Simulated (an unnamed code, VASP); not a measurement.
# Ga6Sb5As: results and run times by method

The system is an interface cell of composition Ga6Sb5As. A run at the HSE06 level (12 atoms, 4×4×1 k mesh) needed 15 min in VASP, with 4 MPI ranks on an Intel Xeon Platinum 8375C (Ice Lake).

Cell: 12 atoms, edges of 4.323, 4.323 and 20.756 Å, angles of 90°, 90° and 120°. Single points with forces and stress, run with VASP 6.6.1. Settings: plane waves to 400 eV with PAW (As, Ga_d, Sb); no spin polarisation.
- PBEsol (6×6×2 mesh): 3.6 min with 1 MPI rank on an AMD EPYC (Zen 5); no gap, largest force 0.010 eV/Å
- HSE06 (4×4×1 mesh; PRECFOCK = Fast): 15 min with 4 MPI ranks on an Intel Xeon Platinum 8375C (Ice Lake); gap 0.22 eV, largest force 0.097 eV/Å

No cost ratio is given, since the runs differ in hardware and settings. The time of HSE06 includes a first step with PBE, which took 29 s.

The cell is the same as above. Single point with forces, populations and analysis of states, computed with the unnamed code. Settings: plane waves to 420 eV with PAW; a 4×4×1 k mesh; no spin polarisation. HSE06 result: gap 0.22 eV, largest force 0.133 eV/Å.

Each step of the HSE06 (VASP) run was launched with `mpirun -np 4 vasp_std > vasp.out`.

Times are wall-clock times, each measured once on a host shared with other jobs, which makes it rough. The unnamed code was a development build of December 2026. Gaps lie between the cell's highest filled and lowest empty level on the k mesh. Results belong to these settings; their convergence is not shown here.
